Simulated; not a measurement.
# The cost of calculations on CH7BGaGeLi

CH7BGaGeLi has 12 atoms, and is taken here as neutral and with spin multiplicity 1. A run at the r²SCAN-D4/def2-SVP level (136 basis functions) needed 9.4 s, on 2 threads of an AMD EPYC (Zen 3).

Neighbour distances include: Ga–C 2.30 Å, Li–Ge 2.76 Å, Li–Ga 3.12 Å, B–C 1.48 Å. Single points, computed with an electronic-structure code. Each run used 2 threads of an AMD EPYC (Zen 3).
- r²SCAN-D4 (def2-SVP, 136 functions; no search from other starts): 9.4 s; energy −4075.87861 hartree
- HF (STO-3G, 58 functions): 13 s; energy −4025.64459 hartree

No ratio is drawn from the two times, since the runs differ in settings.

The r²SCAN-D4/def2-SVP run was launched with `dft run input.yaml --threads 2 --pin off --max-ram 4350MiB --events-out events.jsonl --progress --plain --runs-dir runs`.

Each time is the wall time of a single run on a shared host, where other jobs can slow it. The program was a development build of December 2026, and later builds may differ in speed. Unless noted, its times include a search for a lower state from other starts. Results belong to these settings; their convergence is not shown here.
